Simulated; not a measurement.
PbGe2Se3: results and run times by method

The system is a crystal of composition PbGe2Se3. A run at the r²SCAN level (6 atoms, 8×8×8 k mesh) took 20 s, on 2 threads of an Arm Neoverse V2. Every run below took under a minute.

Cell: 6 atoms, space group I4/mmm, edges of 9.251 Å, angles of 154.1°, 154.1° and 36.9°, 25.06 Å³ per atom. Single points with forces and stress, run with an electronic-structure code. Settings: an 8×8×8 k mesh; no spin polarisation. Each one ran with 2 threads of an Arm Neoverse V2.

Method  Basis        Gap (eV)  Pressure (GPa)  Largest force (eV/Å)  Wall time  Notes
PBE     PAW, 420 eV  0.10      1.2             0.096                 15 s       also bands on a path
r²SCAN  PAW, 500 eV  0.30      0.0             0.003                 20 s

No ratio is drawn from the two times, since the runs differ in settings.

The r²SCAN run was launched with:
    dft run input.yaml --threads 2 --pin off --max-ram 3686MiB --backend cpu --events-out ev --progress --plain --runs-dir out

Each time is the wall time of a single run on a shared host, where other jobs can slow it. The times of the program are those of a development build of December 2026. Gaps are read on the k mesh, which can miss the band edges. Results belong to these settings; their convergence is not shown here.
